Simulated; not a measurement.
# What HF and r²SCAN cost for C4H5BrN2S

C4H5BrN2S (SMILES NCc1cc(Br)ns1) has 13 atoms, and is taken here as neutral and with spin multiplicity 1. A run at the r²SCAN-D4/def2-SVP level (159 basis functions) took 2.5 s, on 4 threads of an Arm Neoverse V1. Every run below took under ten seconds.

Neighbour distances include: C–Br 1.88 Å, N–S 1.63 Å, C–S 1.73 Å, C–N 1.30 to 1.45 Å. Single points, run with an electronic-structure code. Each run used 4 threads of an Arm Neoverse V1.

| Method | Basis | Energy (hartree) | Wall time | Notes |
| --- | --- | --- | --- | --- |
| r²SCAN-D4 | def2-SVP (159 functions) | −3236.44986 | 2.5 s | no search from other starts |
| HF | STO-3G (62 functions) | −3197.82341 | 0.32 s |  |

No cost ratio is given, since the runs differ in settings.

The r²SCAN-D4/def2-SVP run was launched with `dft run input.yaml --threads 4 --pin off --max-ram 7830MiB --events-out events.jsonl --progress --plain --runs-dir runs`.

Each time is the wall time of a single run on a shared host, where other jobs can slow it. The program was a development build of December 2026, and later builds may differ in speed. Unless noted, its times include a search for a lower state from other starts. The results hold for the settings shown, and need not be converged.
